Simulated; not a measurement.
How long does r²SCAN take for SnH2Se2Cl2?

SnH2Se2Cl2 (SMILES Cl[Se][Se][SnH2][Cl]) has 7 atoms, and is taken here as neutral and with spin multiplicity 1. A run at the r²SCAN-D4/def2-SVP level (136 basis functions) needed 2.5 s, on 2 threads of an Intel Xeon Platinum 8488C (Sapphire Rapids). Every run below took under ten seconds.

Neighbour distances include: Sn–Se 2.61 Å, Se–Se 2.25 Å, Sn–Cl 2.29 Å, Se–Cl 2.14 Å. Single points, computed with an electronic-structure code. Hardware for each run: 2 threads of an Intel Xeon Platinum 8488C (Sapphire Rapids).

Method     Basis                     Energy (hartree)  HOMO–LUMO gap (eV)  Wall time  Notes
r²SCAN-D4  def2-SVP (136 functions)  −5938.21714       3.05                2.5 s      no search from other starts; core potential
HF         STO-3G (83 functions)     −11620.88823      –                   1.4 s

No cost ratio is given, since the runs differ in settings.

The r²SCAN-D4/def2-SVP run was launched with:
    dft run input.yaml --threads 2 --pin off --max-ram 6090MiB --events-out events.jsonl --progress --plain --runs-dir runs

Times are wall-clock times, each measured once on a host shared with other jobs, which makes it rough. The times of the program are those of a development build of December 2026. Unless noted, its times include a search for a lower state from other starts. Results belong to these settings; their convergence is not shown here.
